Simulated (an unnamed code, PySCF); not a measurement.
# How long does CCSD(T) take for C2H8Si?

C2H8Si has 11 atoms, and is taken here as neutral and with spin multiplicity 1. A run at the CCSD(T)/def2-TZVPP level (216 basis functions) took 22 s in the unnamed code, on 2 threads of an Intel Xeon 6975P-C (Granite Rapids).

Neighbour distances: Si–C 1.88 Å, C–C 1.53 Å, Si–H 1.49 Å, C–H 1.09 to 1.10 Å. Single points, run with the unnamed code. Each run used 2 threads of an Intel Xeon 6975P-C (Granite Rapids).

| Method | Basis | Energy (hartree) | Correlation energy (hartree) | HOMO–LUMO gap (eV) | Wall time | Notes |
| --- | --- | --- | --- | --- | --- | --- |
| BLYP-D4 | def2-TZVPP (216 functions) | −370.50530 | – | – | 1.3 s |  |
| PBE-D4 | def2-TZVPP (216 functions) | −370.28182 | – | – | 1.2 s |  |
| B97M-V | def2-TZVPP (216 functions) | −370.48148 | – | – | 4.4 s |  |
| r²SCAN-D4 | def2-TZVPP (216 functions) | −370.47285 | – | – | 2.2 s |  |
| HF | STO-3G (27 functions) | −365.08077 | – | – | 0.10 s |  |
| B3LYP-D4 | def2-TZVPP (216 functions) | −370.59717 | – | – | 1.5 s |  |
| PBE0-D4 | def2-TZVPP (216 functions) | −370.33170 | – | 9.23 | 1.6 s |  |
| ωB97M-V | def2-TZVPP (216 functions) | −370.46784 | – | – | 4.4 s |  |
| PBE-QIDH | def2-TZVPP (216 functions) | −370.23282 | – | – | 3.0 s | 7 frozen orbitals |
| MP2 | def2-QZVPP (424 functions) | −369.90218 | −0.52350 | – | 13 s | 7 frozen orbitals |
| RPA@PBE | def2-TZVPP (216 functions) | −370.22368 | −0.89356 | – | 2.7 s | 7 frozen orbitals |
| CCSD(T) | def2-TZVPP (216 functions) | −369.92598 | −0.56041 | – | 22 s | 7 frozen orbitals |

At the same numerical settings on the same kind of machine, PBE-QIDH/def2-TZVPP took about 2.4 times as long as PBE-D4/def2-TZVPP, RPA@PBE/def2-TZVPP about 2.2 times and CCSD(T)/def2-TZVPP about 17 times. No ratio to PBE-D4/def2-TZVPP is drawn for MP2/def2-QZVPP, since the runs differ in settings.

Neighbour distances: Si–C 1.88 Å, C–C 1.53 Å, Si–H 1.49 Å, C–H 1.09 to 1.10 Å. Single points, run with PySCF 2.14.0. Settings: density fitting. Hardware for each run: 2 threads of an Intel Xeon 6975P-C (Granite Rapids).

| Method | Basis | Energy (hartree) | Correlation energy (hartree) | HOMO–LUMO gap (eV) | Dipole (D) | Notes |
| --- | --- | --- | --- | --- | --- | --- |
| PBE-D4 | def2-TZVPP (216 functions) | −370.28191 | – | 7.15 | 0.94 |  |
| r²SCAN-D4 | def2-TZVPP (216 functions) | −370.47292 | – | 7.96 | 0.94 |  |
| B3LYP-D4 | def2-TZVPP (216 functions) | −370.59725 | – | 8.76 | 0.89 |  |
| B2PLYP | def2-TZVPP (216 functions) | −370.34870 | – | – | – | 7 frozen orbitals |
| MP2 | def2-QZVPP (424 functions) | −369.90194 | −0.52330 | – | – | 7 frozen orbitals |
| CCSD(T) | def2-TZVPP (216 functions) | −369.92633 | −0.56079 | – | – | 7 frozen orbitals |

Neighbour distances at the start: Si–C 1.90 Å, C–C 1.53 Å, Si–H 1.46 to 1.47 Å, C–H 1.09 Å. Geometry optimisations, run with the unnamed code. Settings: def2-TZVP (147 functions); no search from other starts.

| Method | Energy (hartree) | HOMO–LUMO gap (eV) | Dipole (D) | Wall time | Hardware |
| --- | --- | --- | --- | --- | --- |
| r²SCAN-D4 | −370.47009 | 7.98 | 0.94 | 11 s | 4 threads, Intel Xeon at 2.5 GHz |
| PBE0-D4 | −370.32961 | 9.23 | 0.91 | 24 s | 2 threads, AMD EPYC 7R43 (Zen 3) |

No ratio is drawn from the two times, since the runs differ in hardware.

The CCSD(T)/def2-TZVPP (unnamed code) run was launched with `dft run in.yaml --threads 2 --pin off --events-out ev --progress --plain --max-ram 4352MiB`.

Times are wall-clock times, each measured once on a shared host, where other jobs can slow it. The unnamed code was a development build of December 2026, and later builds may differ in speed. Unless noted, its times include a search for a lower state from other starts. The results hold for the settings shown, and need not be converged.
